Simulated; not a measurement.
C12H15CrO6 at 8 levels of theory: results, times and hardware

C12H15CrO6 has 34 atoms, and is taken here as neutral and with spin multiplicity 2. A run at the RPA@PBE/def2-SVP level (358 basis functions) needed 12 s, on one NVIDIA H100 GPU and 2 threads of an AMD EPYC 7R13 (Zen 3), building on an earlier run.

Neighbour distances: Cr–O 1.93 to 1.95 Å, C–O 1.28 Å, C–C 1.40 to 1.51 Å, C–H 1.10 to 1.12 Å. Single points, run with an electronic-structure code. Settings: unrestricted; no search from other starts. Each one ran with one NVIDIA H100 GPU and 2 threads of an AMD EPYC 7R13 (Zen 3).

Method     Basis                      Energy (hartree)  Correlation energy (hartree)  Wall time  Notes
PBE-D4     def2-TZVP (693 functions)  −1961.40952       –                             8.5 s      density fitting; started from an earlier run
revPBE-D4  def2-TZVP (693 functions)  −1962.40419       –                             16 s       density fitting; started from an earlier run
B97M-V     def2-TZVP (693 functions)  −1962.29843       –                             25 s       density fitting; started from an earlier run
r²SCAN-D4  def2-TZVP (693 functions)  −1962.17200       –                             11 s       density fitting; started from an earlier run
HF         STO-3G (123 functions)     −1933.17751       –                             8.0 s
PBE0-D4    def2-TZVP (693 functions)  −1961.41766       –                             17 s       density fitting; started from an earlier run
MP2        def2-SVP (358 functions)   −1957.86879       −2.94183                      10 s       23 frozen orbitals; started from an earlier run
RPA@PBE    def2-SVP (358 functions)   −1959.33181       −4.75193                      12 s       23 frozen orbitals; started from an earlier run

No ratio to PBE-D4/def2-TZVP is drawn for the higher levels, because of different settings or a start from an earlier run. ⟨S²⟩ of the unrestricted determinant reaches 3.78, against 0.75 for a pure spin state.

The RPA@PBE/def2-SVP run was launched with:
    dft run in.yaml --threads 2 --pin off --events-out ev --progress --plain --max-ram 22528MiB --backend cuda --devices 0, --max-vram 18GiB

Each time is the wall time of a single run on a host shared with other jobs, which makes it rough. Other jobs may have used the GPU too. The program was a development build of December 2026, and later builds may differ in speed. Results belong to these settings; their convergence is not shown here.
